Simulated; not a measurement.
How long does CCSD(T) take for BSiF?

BSiF has 3 atoms, and is taken here as neutral and with spin multiplicity 3, which need not be its ground state. A run at the CCSD(T)/def2-TZVPP level (104 basis functions) finished in 14 s, on 1 thread of an Intel Xeon Platinum 8488C (Sapphire Rapids). Every run below took under a minute.

Neighbour distances at the start: Si–F 1.64 Å, B–Si 1.79 Å. Geometry optimisation, run with an electronic-structure code. Settings: def2-TZVP (99 functions); unrestricted. PBE0 took 23 s on 1 thread of an Arm Neoverse V1. Result: energy −413.83454 hartree, dipole 0.93 D.

Another geometry was used too. Neighbour distances: Si–F 1.64 Å, B–Si 2.02 Å. Single point, run with an electronic-structure code. Settings: def2-TZVPP (104 functions); unrestricted. CCSD(T) (7 frozen orbitals) took 14 s on 1 thread of an Intel Xeon Platinum 8488C (Sapphire Rapids). Result: energy −413.44198 hartree, correlation energy −0.43643 hartree.

The CCSD(T)/def2-TZVPP run was launched with:
    dft run input.yaml --threads 1 --pin off --max-ram 2610MiB --events-out events.jsonl --progress --plain --runs-dir runs

Times are wall-clock times, each measured once on a shared host, where other jobs can slow it. The times of the program are those of a development build of December 2026. Unless noted, its times include a search for a lower state from other starts. The results hold for the settings shown, and need not be converged.
